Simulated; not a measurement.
What r²SCAN and CCSD(T) cost for C3H10O2SSi

C3H10O2SSi (SMILES CCC[Si](O)(O)S) has 17 atoms, and is taken here as neutral and with spin multiplicity 1. A run at the CCSD(T)/def2-SVP level (156 basis functions) finished in 43 s, on 4 threads of an Arm Neoverse V1. Every run below took under a minute.

Neighbour distances include: Si–S 2.17 Å, Si–O 1.67 to 1.68 Å, Si–C 1.87 Å, C–C 1.53 to 1.54 Å. Single points, run with an electronic-structure code. Each run used 4 threads of an Arm Neoverse V1.

Method   Basis                       Energy (hartree)  Correlation energy (hartree)  HOMO–LUMO gap (eV)  Dipole (D)  Wall time  Notes
PBE0     def2-SVPD (237 functions)   −957.66307        –                             7.33                1.06        8.7 s      also forces
MP2      def2-TZVPP (379 functions)  −957.21779        −1.30910                      –                   –           12 s       15 frozen orbitals
CCSD(T)  def2-SVP (156 functions)    −956.47228        −1.13589                      –                   –           43 s       15 frozen orbitals

No ratio to PBE0/def2-SVPD is drawn for MP2/def2-TZVPP or CCSD(T)/def2-SVP, since the runs differ in settings.

Another geometry was used too. Neighbour distances include: Si–S 2.17 Å, Si–O 1.62 to 1.63 Å, Si–C 1.89 Å, C–C 1.52 to 1.53 Å. Single point, run with an electronic-structure code. Settings: def2-SVP (156 functions); no search from other starts. r²SCAN-D4 took 2.4 s on 4 threads of an Arm Neoverse V1. Result: energy −957.99100 hartree.

The CCSD(T)/def2-SVP run was launched with:
    dft run input.yaml --threads 4 --pin off --max-ram 7830MiB --events-out events.jsonl --progress --plain --runs-dir runs

Each time is the wall time of a single run on a host shared with other jobs, which makes it rough. The times of the program are those of a development build of December 2026. Unless noted, its times include a search for a lower state from other starts. Results belong to these settings; their convergence is not shown here.
